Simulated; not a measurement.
# C3H12InP: results and run times by method

C3H12InP (SMILES [CH3][In-]([CH3])([CH3])[PH3+]) has 17 atoms, and is taken here as neutral and with spin multiplicity 1. A run at the CCSD(T)/def2-SVP level (146 basis functions) finished in 35 s, on 4 threads of an Arm Neoverse V2. Every run below took under a minute.

Neighbour distances: In–P 2.87 Å, In–C 2.18 Å, P–H 1.41 Å, C–H 1.09 Å. Single points, run with an electronic-structure code. Settings: core potential. Hardware for each run: 4 threads of an Arm Neoverse V2.

| Method | Basis | Energy (hartree) | Correlation energy (hartree) | HOMO–LUMO gap (eV) | Dipole (D) | Wall time | Notes |
| --- | --- | --- | --- | --- | --- | --- | --- |
| LDA | def2-TZVPP (353 functions) | −650.28180 | – | 4.63 | – | 2.7 s |  |
| BLYP-D4 | def2-TZVPP (353 functions) | −652.95067 | – | 4.56 | – | 5.0 s |  |
| B97M-V | def2-TZVPP (353 functions) | −652.97697 | – | 4.90 | – | 21 s |  |
| r²SCAN-D4 | def2-TZVPP (353 functions) | −653.02891 | – | 5.05 | 2.98 | 11 s | also forces |
| HSE06-D4 | def2-TZVPP (353 functions) | −652.76785 | – | 5.83 | – | 8.5 s |  |
| PBE0-D4 | def2-TZVPP (353 functions) | −652.78557 | – | 6.61 | – | 8.0 s |  |
| ωB97X-V | def2-TZVPP (353 functions) | −652.95516 | – | 10.77 | – | 18 s |  |
| B2PLYP | def2-TZVPP (353 functions) | −652.59747 | – | – | – | 15 s | 12 frozen orbitals |
| MP2 | def2-TZVPP (353 functions) | −651.58948 | −1.02435 | – | – | 11 s | 12 frozen orbitals |
| RPA@PBE | def2-TZVPP (353 functions) | −652.20455 | −1.70490 | – | – | 17 s | 12 frozen orbitals |
| CCSD(T) | def2-SVP (146 functions) | −651.08794 | −0.78355 | – | – | 35 s | 12 frozen orbitals |

At the same numerical settings on the same kind of machine, B2PLYP/def2-TZVPP took about 5.6 times as long as LDA/def2-TZVPP, MP2/def2-TZVPP about 4.0 times and RPA@PBE/def2-TZVPP about 6.4 times. No ratio to LDA/def2-TZVPP is drawn for r²SCAN-D4/def2-TZVPP or CCSD(T)/def2-SVP, since the runs differ in settings.

The CCSD(T)/def2-SVP run was launched with `dft run in.yaml --threads 4 --pin off --events-out ev --progress --plain --max-ram 11315MiB`.

Times are wall-clock times, each measured once on a shared host, where other jobs can slow it. The times of the program are those of a development build of December 2026. Unless noted, its times include a search for a lower state from other starts. The results hold for the settings shown, and need not be converged.
